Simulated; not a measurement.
# Timings for WCoO3: PBE and HSE06

The system is a crystal of composition WCoO3. A run at the HSE06 level (5 atoms, 3×3×3 k mesh) needed 30 s, on 2 threads of an Intel Xeon 6975P-C (Granite Rapids). Every run below took under five minutes.

Starting cell: 5 atoms, space group Pm-3m, edges of 3.681 Å, angles of 90°, 9.98 Å³ per atom. Relaxation of cell and atoms, run with an electronic-structure code. Further output: populations. Settings: plane waves to 420 eV with PAW; a 10×10×10 k mesh; spin-polarised. PBE took 68 s on 1 thread of an Arm Neoverse V1. Result: relaxed volume 10.03 Å³/atom, no gap, net moment 1.44 μB.

Another cell: 5 atoms, space group Pm-3m, edges of 3.612 Å, angles of 90°, 9.42 Å³ per atom. Single point with forces, stress, DOS, Bader charges, populations and fields on a grid, computed with an electronic-structure code. Settings: plane waves to 420 eV with PAW; a 3×3×3 k mesh; no spin polarisation. HSE06 took 30 s on 2 threads of an Intel Xeon 6975P-C (Granite Rapids). Result: no gap, pressure 69.1 GPa.

The HSE06 run was launched with `dft run input.yaml --threads 2 --pin off --max-ram 5120MiB --backend cpu --events-out ev --progress --plain --runs-dir out`.

Times are wall-clock times, each measured once on a host shared with other jobs, which makes it rough. The program was a development build of December 2026, and later builds may differ in speed. With spin, its times can include a search for a lower state. The 3×3×3 mesh is coarse, and a denser one would cost more. Results belong to these settings; their convergence is not shown here.
